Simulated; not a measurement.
AlSi2HF3: results and run times by method

AlSi2HF3 (SMILES [F][Al]1[Si+](F)[SiH]1F) has 7 atoms, and is taken here with a charge of +1 and with spin multiplicity 1. A run at the r²SCAN-D4/def2-SVP level (101 basis functions) needed 1.1 s, on 2 threads of an Intel Xeon 6975P-C (Granite Rapids).

Neighbour distances include: Si–Si 2.42 Å, Al–Si 2.45 to 2.78 Å, Si–F 1.61 to 1.62 Å, Al–F 1.63 Å. Single points, run with an electronic-structure code. Each run used 2 threads of an Intel Xeon 6975P-C (Granite Rapids).

Method     Basis                     Energy (hartree)  HOMO–LUMO gap (eV)  Wall time  Notes
r²SCAN-D4  def2-SVP (101 functions)  −1120.67675       3.09                1.1 s      no search from other starts
HF         STO-3G (43 functions)     −1104.77932       –                   0.16 s

No cost ratio is given, since the runs differ in settings.

The r²SCAN-D4/def2-SVP run was launched with:
    dft run input.yaml --threads 2 --pin off --max-ram 4350MiB --events-out events.jsonl --progress --plain --runs-dir runs

Each time is the wall time of a single run on a shared host, where other jobs can slow it. The program was a development build of December 2026, and later builds may differ in speed. Unless noted, its times include a search for a lower state from other starts. The results hold for the settings shown, and need not be converged.
